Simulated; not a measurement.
# The cost of calculations on Sn25O48

The system is a supercell of composition Sn25O48. A run at the HSE06 level (73 atoms, 1×1×1 shifted k mesh) needed 29 s, on one NVIDIA H100 GPU and 4 threads of an AMD EPYC 7R13 (Zen 3). Every run below took under a minute.

Cell: 73 atoms, edges of 9.538, 9.538 and 9.636 Å, angles of 90°, 12.01 Å³ per atom. Single points with forces, populations and analysis of states, computed with an electronic-structure code. Settings: a 1×1×1 shifted k mesh; no spin polarisation; symmetry off. Each run used one NVIDIA H100 GPU and 4 threads of an AMD EPYC 7R13 (Zen 3).

| Method | Basis | Gap (eV) | Largest force (eV/Å) | Wall time |
| --- | --- | --- | --- | --- |
| r²SCAN | PAW, 500 eV | 1.09 | 0.176 | 5.1 s |
| HSE06 | PAW, 420 eV | 1.37 | 0.332 | 29 s |

No cost ratio is given, since the runs differ in settings. At one k point in this cell, the results of HSE06 may be off.

The HSE06 run was launched with `dft run in.yaml --threads 4 --pin off --max-ram 38950MiB --runs-dir r --events-out ev --progress --plain --backend cuda --devices 0, --max-vram 37GiB`.

Each time is the wall time of a single run on a shared host, where other jobs can slow it. Other jobs may have used the GPU too. The times of the program are those of a development build of December 2026. Gaps lie between the cell's highest filled and lowest empty level on the k mesh. Results belong to these settings; their convergence is not shown here.
